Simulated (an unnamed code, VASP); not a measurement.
# How long does r²SCAN take for Rb2NaInCl6?

The system is a crystal of composition Rb2NaInCl6. A run at the r²SCAN level (10 atoms, 4×4×4 k mesh) finished in 9.8 min in VASP, with 1 MPI rank on an Intel Xeon (Emerald Rapids).

Starting cell: 10 atoms, space group Fm-3m, edges of 7.500 Å, angles of 60°, 29.83 Å³ per atom. Relaxation of cell and atoms, run with the unnamed code. Settings: plane waves to 420 eV with PAW; a 4×4×4 k mesh; no spin polarisation; PBE. Result: relaxed volume 29.94 Å³/atom, gap 3.00 eV.

Another cell: 10 atoms, space group Fm-3m, edges of 7.470 Å, angles of 60°, 29.47 Å³ per atom. Single point with forces and stress, run with VASP 6.6.1. Settings: plane waves to 550 eV with PAW (Cl, In_d, Na_pv, Rb_sv); a 4×4×4 k mesh; no spin polarisation. r²SCAN took 9.8 min with 1 MPI rank on an Intel Xeon (Emerald Rapids). Result: gap 3.81 eV, pressure −0.7 GPa, largest force 0.098 eV/Å.

The time of r²SCAN includes a first step with PBE, which took 2.1 min.

Each step of the r²SCAN run was launched with `mpirun -np 1 vasp_std > vasp.out`.

Each time is the wall time of a single run on a shared host, where other jobs can slow it. The unnamed code was a development build of December 2026. Gaps are read on the k mesh, which can miss the band edges. The results hold for the settings shown, and need not be converged.
